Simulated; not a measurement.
# C2H6MoO3: results and run times by method

C2H6MoO3 has 12 atoms, and is taken here with a charge of +1 and with spin multiplicity 2. A run at the PBE-QIDH/def2-SVPD level (191 basis functions) finished in 28 s, on 4 threads of an AMD EPYC 9R45 (Zen 5). Every run below took under five minutes.

Neighbour distances: Mo–O 1.68 to 1.84 Å, Mo–C 2.10 Å, C–O 1.40 Å, C–H 1.10 Å. Single point, run with an electronic-structure code. Settings: def2-SVPD (191 functions); unrestricted; core potential. PBE0 took 85 s on 2 threads of an Arm Neoverse V1. Result: energy −372.84407 hartree.

Another geometry was used too. Neighbour distances: Mo–O 1.68 to 1.85 Å, Mo–C 2.10 Å, C–O 1.41 Å, C–H 1.09 Å. Single point with forces, run with an electronic-structure code. Settings: def2-SVPD (191 functions); unrestricted; core potential. PBE-QIDH (5 frozen orbitals) took 28 s on 4 threads of an AMD EPYC 9R45 (Zen 5). Result: energy −372.60164 hartree.

⟨S²⟩ of the unrestricted determinant reaches 0.98, against 0.75 for a pure spin state.

The PBE-QIDH run was launched with `dft run in.yaml --threads 4 --pin off --events-out ev --progress --plain --max-ram 11315MiB`.

Times are wall-clock times, each measured once on a shared host, where other jobs can slow it. The times of the program are those of a development build of December 2026. Unless noted, its times include a search for a lower state from other starts. The results hold for the settings shown, and need not be converged.
